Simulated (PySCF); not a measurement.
# How long does PBE0 take for C6H8NO2?

C6H8NO2 (SMILES N#CCCCCC(=O)[O-]) has 17 atoms, and is taken here with a charge of −1 and with spin multiplicity 1. A TDDFT calculation at the PBE0/def2-SVPD level (250 basis functions) took 64 s in PySCF, on 1 thread of an Arm Neoverse V1.

Neighbour distances: C–O 1.23 to 1.25 Å, C–N 1.15 Å, C–C 1.43 to 1.58 Å, C–H 1.09 to 1.11 Å. TDDFT calculations with polarisability, run with PySCF 2.14.0 (with in-house routines). Settings: density fitting. Each run used 1 thread of an Arm Neoverse V1.

| Method | Basis | Lowest singlet excitation (eV) | HOMO–LUMO gap (eV) | Wall time | Notes |
| --- | --- | --- | --- | --- | --- |
| LDA | 6-311G** (210 functions) | 3.30 | 3.29 | 40 s | 3 singlets and 2 triplets |
| PBE0 | def2-SVPD (250 functions) | 4.95 | 5.76 | 64 s | 6 singlets and 2 triplets |

No cost ratio is given, since the runs differ in settings.

Times are wall-clock times, each measured once on a host shared with other jobs, which makes it rough. The results hold for the settings shown, and need not be converged.
